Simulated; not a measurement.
NaSnH2SeOF at 2 levels of theory: results, times and hardware

NaSnH2SeOF has 7 atoms, and is taken here as neutral and with spin multiplicity 1. A run at the r²SCAN-D4/def2-SVP level (111 basis functions) needed 6.9 s, on 2 threads of an Intel Xeon at 2.5 GHz (Skylake/Cascade Lake).

Neighbour distances include: Na–Sn 3.05 Å, Sn–O 1.84 Å, Na–Se 3.39 Å, Se–F 1.90 Å. No bond of normal length joins NaSnHSeOF and H, which come within 1.50 Å. Single points, run with an electronic-structure code. Each run used 2 threads of an Intel Xeon at 2.5 GHz (Skylake/Cascade Lake).

Method     Basis                     Energy (hartree)  Wall time  Notes
r²SCAN-D4  def2-SVP (111 functions)  −2953.87637       6.9 s      no search from other starts; core potential
HF         STO-3G (66 functions)     −8669.61352       3.9 s

No cost ratio is given, since the runs differ in settings.

The r²SCAN-D4/def2-SVP run was launched with:
    dft run input.yaml --threads 2 --pin off --max-ram 4350MiB --events-out events.jsonl --progress --plain --runs-dir runs

Times are wall-clock times, each measured once on a shared host, where other jobs can slow it. The times of the program are those of a development build of December 2026. Unless noted, its times include a search for a lower state from other starts. Results belong to these settings; their convergence is not shown here.
